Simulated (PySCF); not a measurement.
# The cost of calculations on CH6O3Si2

CH6O3Si2 (SMILES O=C(O)[SiH2]O[SiH3]) has 12 atoms, and is taken here as neutral and with spin multiplicity 1. An NMR calculation at the B3LYP/pcSseg-1 level (146 basis functions) took 8.9 s in PySCF, on 1 thread of an Arm Neoverse V2. Every run below took under a minute.

Neighbour distances include: Si–O 1.64 to 1.67 Å, Si–C 1.92 Å, C–O 1.21 to 1.34 Å, Si–H 1.49 Å. NMR calculations, computed with PySCF 2.14.0 (with in-house routines). Settings: density fitting. Hardware for each run: 1 thread of an Arm Neoverse V2.

| Method | Basis | Mean C shielding (ppm) | Mean H shielding (ppm) | HOMO–LUMO gap (eV) | Wall time | Notes |
| --- | --- | --- | --- | --- | --- | --- |
| B97-D | pcSseg-1 (146 functions) | 2.0 | 26.16 | 4.86 | 15 s |  |
| PBE | pcSseg-1 (146 functions) | −1.2 | 25.74 | 4.75 | 14 s |  |
| B3LYP | pcSseg-1 (146 functions) | −8.0 | 26.17 | 6.84 | 8.9 s |  |
| PBE0 | def2-SVP (122 functions) | 16.5 | 26.14 | 7.28 | 11 s | also field gradients |

With matching settings and hardware, B3LYP/pcSseg-1 took about 0.64 times as long as PBE/pcSseg-1. A ratio under one can come from fewer iterations or a quieter host. No ratio to PBE/pcSseg-1 is drawn for PBE0/def2-SVP, since the runs differ in settings.

Each time is the wall time of a single run on a shared host, where other jobs can slow it. Results belong to these settings; their convergence is not shown here.
